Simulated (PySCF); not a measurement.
# The cost of calculations on C5H4NS

C5H4NS (SMILES S=c1[c]ccc[nH]1) has 11 atoms, and is taken here as neutral and with spin multiplicity 2. A run at the PBE0-D3(BJ)/def2-TZVP level (247 basis functions) finished in 34 s in PySCF, on 1 thread of an Arm Neoverse V1. Every run below took under five minutes.

Neighbour distances include: C–S 1.66 Å, C–N 1.36 to 1.39 Å, C–C 1.35 to 1.43 Å, N–H 1.02 Å. Single points, computed with PySCF 2.14.0 (with in-house routines). Settings: def2-TZVP (247 functions); unrestricted; density fitting.

| Method | Energy (hartree) | Dipole (D) | Wall time | Hardware |
| --- | --- | --- | --- | --- |
| BHandHLYP | −645.73574 | 6.05 | 34 s | 1 thread, Arm Neoverse V1 |
| M06-2X | −645.76980 | 5.86 | 2.2 min | 1 thread, Arm Neoverse N1 |
| PBE0-D3(BJ) | −645.47265 | 5.84 | 34 s | 1 thread, Arm Neoverse V1 |

No ratio to BHandHLYP is drawn for M06-2X, since the runs differ in hardware and settings.

Each time is the wall time of a single run on a host shared with other jobs, which makes it rough. Results belong to these settings; their convergence is not shown here.
